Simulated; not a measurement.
# Al8Si2: results and run times by method

Al8Si2 has 10 atoms, and is taken here as neutral and with spin multiplicity 3, which need not be its ground state. A run at the PBE0-D4/def2-SVP level (180 basis functions) needed 18 s, on 4 threads of an Intel Xeon Platinum 8581C (Emerald Rapids).

Neighbour distances: Al–Si 2.47 to 2.66 Å, Al–Al 2.60 to 2.94 Å. Single points, computed with an electronic-structure code. Settings: def2-SVP (180 functions); unrestricted; no search from other starts. Each run used 4 threads of an Intel Xeon Platinum 8581C (Emerald Rapids).

| Method | Energy (hartree) | Wall time | Notes |
| --- | --- | --- | --- |
| PBE-D4 | −2516.37422 | 11 s | started from an earlier run |
| r²SCAN-D4 | −2517.44628 | 45 s | started from an earlier run |
| PBE0-D4 | −2516.57203 | 18 s |  |

No ratio to PBE-D4 is drawn for r²SCAN-D4 or PBE0-D4, because of different settings or a start from an earlier run.

The PBE0-D4 run was launched with `dft run in.yaml --threads 4 --pin off --events-out ev --progress --plain --max-ram 6963MiB`.

Each time is the wall time of a single run on a shared host, where other jobs can slow it. The times of the program are those of a development build of December 2026. Results belong to these settings; their convergence is not shown here.
